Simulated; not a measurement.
Timings for Sr4Ti4O10: PBEsol and r²SCAN

The system is a slab of composition Sr4Ti4O10. A run at the r²SCAN level (18 atoms, 7×5×1 k mesh) took 35 s, on 2 threads of an AMD EPYC 9R45 (Zen 5). Every run below took under a minute.

Cell: 18 atoms, edges of 3.891, 5.503 and 23.254 Å, angles of 90°. Single points with forces and stress, computed with an electronic-structure code. Settings: a 7×5×1 k mesh; no spin polarisation. Hardware for each run: 2 threads of an AMD EPYC 9R45 (Zen 5).

Method  Basis        Gap (eV)  Largest force (eV/Å)  Wall time  Notes
PBEsol  PAW, 420 eV  none      2.420                 12 s
r²SCAN  PAW, 500 eV  none      2.248                 35 s       also fields on a grid

No ratio is drawn from the two times, since the runs differ in settings. The forces show that the atoms are well away from equilibrium.

The r²SCAN run was launched with:
    dft run input.yaml --threads 2 --pin off --max-ram 5120MiB --backend cpu --events-out ev --progress --plain --runs-dir out

Each time is the wall time of a single run on a shared host, where other jobs can slow it. The program was a development build of December 2026, and later builds may differ in speed. Results belong to these settings; their convergence is not shown here.
